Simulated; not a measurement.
Sn4F2: results and run times by method

Sn4F2 has 6 atoms, and is taken here as neutral and with spin multiplicity 1. A run at the CCSD(T)/def2-SVP level (132 basis functions) finished in 63 s, on 4 threads of an Arm Neoverse V2, building on an earlier run. Every run below took under five minutes.

Neighbour distances: Sn–Sn 2.86 to 3.01 Å, Sn–F 1.97 Å. Single points, run with an electronic-structure code. Settings: no search from other starts; core potential; started from an earlier run. Each run used 4 threads of an Arm Neoverse V2.

Method      Basis                      Energy (hartree)  Correlation energy (hartree)  HOMO–LUMO gap (eV)  Dipole (D)  Wall time  Notes
LDA         def2-TZVP (262 functions)  −1054.58433       –                             1.07                –           2.2 s
PBE-D4      def2-TZVP (262 functions)  −1056.98713       –                             1.10                0.29        4.7 s      also forces
r²SCAN-D4   def2-TZVP (262 functions)  −1057.39455       –                             1.28                –           8.0 s
HF          def2-TZVP (262 functions)  −1052.49607       –                             6.09                –           6.0 s
PBE0-D4     def2-TZVP (262 functions)  −1056.99262       –                             2.39                –           9.0 s
r²SCANh-D4  def2-TZVP (262 functions)  −1057.33232       –                             1.77                –           11 s
MP2         def2-TZVP (262 functions)  −1054.25768       −1.76159                      –                   –           11 s       18 frozen orbitals
CCSD(T)     def2-SVP (132 functions)   −1053.03044       −0.82340                      –                   –           63 s       18 frozen orbitals

No ratio to PBE-D4/def2-TZVP is drawn for the higher levels, since the runs differ in settings.

The CCSD(T)/def2-SVP run was launched with:
    dft run in.yaml --threads 4 --pin off --events-out ev --progress --plain --max-ram 4787MiB

Times are wall-clock times, each measured once on a shared host, where other jobs can slow it. The program was a development build of December 2026, and later builds may differ in speed. Results belong to these settings; their convergence is not shown here.
